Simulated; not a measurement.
# What r²SCAN and CCSD(T) cost for C5H5N3O

C5H5N3O (SMILES C=Nc1cnc(C=O)[nH]1) has 14 atoms, and is taken here as neutral and with spin multiplicity 1. A run at the CCSD(T)/def2-SVP level (151 basis functions) took 46 s, on 4 threads of an Arm Neoverse V2.

Neighbour distances include: C–O 1.21 Å, C–N 1.27 to 1.38 Å, C–C 1.41 to 1.46 Å, N–H 1.02 Å. Single points, computed with an electronic-structure code. Hardware for each run: 4 threads of an Arm Neoverse V2.
- MP2 (def2-TZVPP, 349 functions; 9 frozen orbitals): 11 s; energy −432.19330 hartree, correlation energy −1.60651 hartree
- CCSD(T) (def2-SVP, 151 functions; 9 frozen orbitals): 46 s; energy −431.49491 hartree, correlation energy −1.39955 hartree

No ratio is drawn from the two times, since the runs differ in settings.

Another geometry was used too. Neighbour distances include: C–O 1.20 Å, C–N 1.26 to 1.37 Å, C–C 1.40 to 1.45 Å, N–H 1.01 Å. Single point, run with an electronic-structure code. Settings: def2-SVP (151 functions); no search from other starts. r²SCAN-D4 took 1.6 s on 4 threads of an Arm Neoverse V2. Result: energy −432.42668 hartree.

The CCSD(T)/def2-SVP run was launched with `dft run input.yaml --threads 4 --pin off --max-ram 7830MiB --events-out events.jsonl --progress --plain --runs-dir runs`.

Times are wall-clock times, each measured once on a shared host, where other jobs can slow it. The times of the program are those of a development build of December 2026. Unless noted, its times include a search for a lower state from other starts. Results belong to these settings; their convergence is not shown here.
